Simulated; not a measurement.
What PBE and CCSD(T) cost for CH6AlBOS

CH6AlBOS (SMILES B[O][AlH][CH2]S) has 11 atoms, and is taken here as neutral and with spin multiplicity 1. A run at the CCSD(T)/def2-TZVPP level (261 basis functions) needed 2.0 min, on 4 threads of an Arm Neoverse V2.

Neighbour distances include: C–S 1.80 Å, Al–O 1.68 Å, Al–C 1.96 Å, B–O 1.33 Å. Single points, run with an electronic-structure code. Each run used 4 threads of an Arm Neoverse V2.

Method     Basis                       Energy (hartree)  Correlation energy (hartree)  HOMO–LUMO gap (eV)  Dipole (D)  Wall time  Notes
PBE-D4     def2-TZVPP (261 functions)  −782.07702        –                             3.89                2.63        2.2 s      also forces
r²SCAN-D4  def2-TZVPP (261 functions)  −782.43314        –                             4.51                2.64        4.3 s      also forces
PBE0-D4    def2-TZVPP (261 functions)  −782.14879        –                             5.92                –           2.8 s
ωB97M-V    def2-TZVPP (261 functions)  −782.46736        –                             9.73                2.59        11 s       also forces
ωB97X-V    def2-TZVPP (261 functions)  −782.42567        –                             10.22               –           7.0 s
B2PLYP     def2-TZVPP (261 functions)  −782.21240        –                             –                   –           4.7 s      13 frozen orbitals
MP2        def2-QZVPP (491 functions)  −781.37306        −0.82008                      –                   –           18 s       13 frozen orbitals
CCSD(T)    def2-TZVPP (261 functions)  −781.37170        −0.84459                      –                   –           2.0 min    13 frozen orbitals

On like hardware and at like settings, r²SCAN-D4/def2-TZVPP took about 2.0 times as long as PBE-D4/def2-TZVPP, and ωB97M-V/def2-TZVPP about 4.8 times. No ratio to PBE-D4/def2-TZVPP is drawn for the other higher levels, since the runs differ in settings.

The CCSD(T)/def2-TZVPP run was launched with:
    dft run in.yaml --threads 4 --pin off --events-out ev --progress --plain --max-ram 10444MiB

Each time is the wall time of a single run on a shared host, where other jobs can slow it. The times of the program are those of a development build of December 2026. Unless noted, its times include a search for a lower state from other starts. The results hold for the settings shown, and need not be converged.
